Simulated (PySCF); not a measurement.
# C4HF4O at 3 levels of theory: results, times and hardware

C4HF4O (SMILES [O+]#CC(F)C(F)=C(F)F) has 10 atoms, and is taken here with a charge of +1 and with spin multiplicity 1. An NMR calculation at the PBE0/pcSseg-1 level (158 basis functions) finished in 17 s in PySCF, on 1 thread of an AMD EPYC 7B13 (Zen 3). Every run below took under a minute.

Neighbour distances: C–F 1.29 to 1.34 Å, C–O 1.11 Å, C–C 1.35 to 1.53 Å, C–H 1.12 Å. NMR calculations with field gradients and a triplet excitation, run with PySCF 2.14.0 (with in-house routines). Settings: density fitting. Each one ran with 1 thread of an AMD EPYC 7B13 (Zen 3).

| Method | Basis | Mean C shielding (ppm) | Mean H shielding (ppm) | HOMO–LUMO gap (eV) | Wall time | Notes |
| --- | --- | --- | --- | --- | --- | --- |
| KT3 | pcSseg-1 (158 functions) | 55.1 | 23.31 | 2.31 | 16 s | continuum solvent, acetone |
| PBE0 | pcSseg-1 (158 functions) | 51.4 | 23.76 | 4.05 | 17 s |  |
| X3LYP | pcJ-1 (253 functions) | 44.8 | 23.91 | 3.75 | 29 s |  |

No ratio to KT3/pcSseg-1 is drawn for PBE0/pcSseg-1 or X3LYP/pcJ-1, since the runs differ in settings.

Each time is the wall time of a single run on a shared host, where other jobs can slow it. Results belong to these settings; their convergence is not shown here.
